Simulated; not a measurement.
# The cost of calculations on C3H9FGe

C3H9FGe (SMILES FCC[CH2][GeH3]) has 14 atoms, and is taken here as neutral and with spin multiplicity 1. A run at the CCSD(T)/def2-SVP level (133 basis functions) needed 11 s, on 2 threads of an Intel Xeon 6975P-C (Granite Rapids). Every run below took under a minute.

Neighbour distances include: Ge–C 1.99 Å, C–F 1.40 Å, C–C 1.52 to 1.53 Å, Ge–H 1.55 to 1.56 Å. Single points, run with an electronic-structure code. Hardware for each run: 2 threads of an Intel Xeon 6975P-C (Granite Rapids).
- MP2 (def2-TZVPP, 298 functions; 13 frozen orbitals): 6.6 s; energy −2294.76270 hartree, correlation energy −1.04059 hartree
- CCSD(T) (def2-SVP, 133 functions; 13 frozen orbitals): 11 s; energy −2294.13468 hartree, correlation energy −0.92894 hartree

No ratio is drawn from the two times, since the runs differ in settings.

Another geometry was used too. Neighbour distances include: Ge–C 1.97 Å, C–F 1.37 Å, C–C 1.52 to 1.53 Å, Ge–H 1.49 to 1.50 Å. Single point, run with an electronic-structure code. Settings: def2-SVP (133 functions); no search from other starts. r²SCAN-D4 took 1.4 s on 2 threads of an Intel Xeon 6975P-C (Granite Rapids). Result: energy −2296.01206 hartree, HOMO–LUMO gap 8.32 eV.

The CCSD(T)/def2-SVP run was launched with `dft run input.yaml --threads 2 --pin off --max-ram 5220MiB --events-out events.jsonl --progress --plain --runs-dir runs`.

Each time is the wall time of a single run on a shared host, where other jobs can slow it. The times of the program are those of a development build of December 2026. Unless noted, its times include a search for a lower state from other starts. Results belong to these settings; their convergence is not shown here.
